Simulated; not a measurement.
# C2H3AlSn at 2 levels of theory: results, times and hardware

C2H3AlSn has 7 atoms, and is taken here as neutral and with spin multiplicity 1. A run at the r²SCAN-D4/def2-SVP level (87 basis functions) finished in 2.2 s, on 1 thread of an Intel Xeon Platinum 8259CL (Cascade Lake). Every run below took under ten seconds.

Neighbour distances include: Al–Sn 2.90 Å, Sn–C 2.15 Å, Al–C 2.00 Å, C–C 1.27 Å. Single points, computed with an electronic-structure code. Each run used 1 thread of an Intel Xeon Platinum 8259CL (Cascade Lake).
- r²SCAN-D4 (def2-SVP, 87 functions; no search from other starts; core potential): 2.2 s; energy −534.49525 hartree
- HF (STO-3G, 49 functions): 1.1 s; energy −6278.65056 hartree

No cost ratio is given, since the runs differ in settings.

The r²SCAN-D4/def2-SVP run was launched with `dft run input.yaml --threads 1 --pin off --max-ram 2610MiB --events-out events.jsonl --progress --plain --runs-dir runs`.

Times are wall-clock times, each measured once on a host shared with other jobs, which makes it rough. The program was a development build of December 2026, and later builds may differ in speed. Unless noted, its times include a search for a lower state from other starts. Results belong to these settings; their convergence is not shown here.
